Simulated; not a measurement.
# C3H11NSi: results and run times by method

C3H11NSi (SMILES NCCC[SiH3]) has 16 atoms, and is taken here as neutral and with spin multiplicity 1. A run at the CCSD(T)/def2-SVP level (129 basis functions) finished in 11 s, on 2 threads of an Intel Xeon 6975P-C (Granite Rapids). Every run below took under a minute.

Neighbour distances include: Si–C 1.91 Å, C–N 1.46 Å, C–C 1.53 to 1.54 Å, Si–H 1.49 to 1.50 Å. Single points, run with an electronic-structure code. Each run used 2 threads of an Intel Xeon 6975P-C (Granite Rapids).

| Method | Basis | Energy (hartree) | Correlation energy (hartree) | Wall time | Notes |
| --- | --- | --- | --- | --- | --- |
| MP2 | def2-TZVPP (320 functions) | −464.33636 | −0.87841 | 10 s | 9 frozen orbitals |
| CCSD(T) | def2-SVP (129 functions) | −463.97299 | −0.80847 | 11 s | 9 frozen orbitals |

No cost ratio is given, since the runs differ in settings.

Another geometry was used too. Neighbour distances include: Si–C 1.91 Å, C–N 1.45 Å, C–C 1.52 Å, Si–H 1.46 to 1.48 Å. Single point, run with an electronic-structure code. Settings: def2-SVP (129 functions); no search from other starts. r²SCAN-D4 took 1.8 s on 2 threads of an Intel Xeon 6975P-C (Granite Rapids). Result: energy −464.81645 hartree, HOMO–LUMO gap 6.84 eV.

The CCSD(T)/def2-SVP run was launched with `dft run input.yaml --threads 2 --pin off --max-ram 5220MiB --events-out events.jsonl --progress --plain --runs-dir runs`.

Times are wall-clock times, each measured once on a shared host, where other jobs can slow it. The program was a development build of December 2026, and later builds may differ in speed. Unless noted, its times include a search for a lower state from other starts. Results belong to these settings; their convergence is not shown here.
